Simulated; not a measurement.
What r²SCAN and CCSD(T) cost for C5H3Cl

C5H3Cl (SMILES C#CC1=C(Cl)C1) has 9 atoms, and is taken here as neutral and with spin multiplicity 1. A run at the CCSD(T)/def2-SVP level (103 basis functions) finished in 11 s, on 2 threads of an Intel Xeon at 2.7 GHz. Every run below took under a minute.

Neighbour distances: C–Cl 1.69 Å, C–C 1.22 to 1.55 Å, C–H 1.07 to 1.10 Å. Single points, run with an electronic-structure code. Each run used 2 threads of an Intel Xeon at 2.7 GHz.

Method   Basis                       Energy (hartree)  Correlation energy (hartree)  Wall time  Notes
MP2      def2-TZVPP (239 functions)  −651.45757        −0.96332                      8.4 s      10 frozen orbitals
CCSD(T)  def2-SVP (103 functions)    −650.97235        −0.84901                      11 s       10 frozen orbitals

No ratio is drawn from the two times, since the runs differ in settings.

Another geometry was used too. Neighbour distances: C–Cl 1.68 Å, C–C 1.20 to 1.53 Å, C–H 1.05 to 1.08 Å. Single point, run with an electronic-structure code. Settings: def2-SVP (103 functions); no search from other starts. r²SCAN-D4 took 1.9 s on 2 threads of an Intel Xeon at 2.7 GHz. Result: energy −651.93919 hartree.

The CCSD(T)/def2-SVP run was launched with:
    dft run input.yaml --threads 2 --pin off --max-ram 4350MiB --events-out events.jsonl --progress --plain --runs-dir runs

Times are wall-clock times, each measured once on a shared host, where other jobs can slow it. The times of the program are those of a development build of December 2026. Unless noted, its times include a search for a lower state from other starts. The results hold for the settings shown, and need not be converged.
